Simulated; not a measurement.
# What PBE and r²SCAN cost for CaNb2Te4OCl10

The system is a periodic cell of composition CaNb2Te4OCl10. A run at the r²SCAN level (18 atoms, 5×4×4 k mesh) finished in 15 min, on 2 threads of an Intel Xeon at 2.5 GHz (Skylake/Cascade Lake).

Cell: 18 atoms, space group P1, edges of 7.125, 8.960 and 10.030 Å, angles of 91.3°, 96.6° and 112.7°, 32.51 Å³ per atom. Single points with forces, stress, populations and field gradients, run with an electronic-structure code. Settings: a 5×4×4 k mesh; no spin polarisation. Each run used 2 threads of an Intel Xeon at 2.5 GHz (Skylake/Cascade Lake).

| Method | Basis | Gap (eV) | Pressure (GPa) | Largest force (eV/Å) | Wall time | Notes |
| --- | --- | --- | --- | --- | --- | --- |
| PBE | PAW, 420 eV | none | −0.5 | 0.400 | 7.4 min |  |
| r²SCAN | PAW, 500 eV | none | −1.5 | 0.586 | 15 min | also fields on a grid |

No ratio is drawn from the two times, since the runs differ in settings.

The r²SCAN run was launched with `dft run input.yaml --threads 2 --pin off --max-ram 5120MiB --backend cpu --events-out ev --progress --plain --runs-dir out`.

Times are wall-clock times, each measured once on a shared host, where other jobs can slow it. The times of the program are those of a development build of December 2026. Results belong to these settings; their convergence is not shown here.
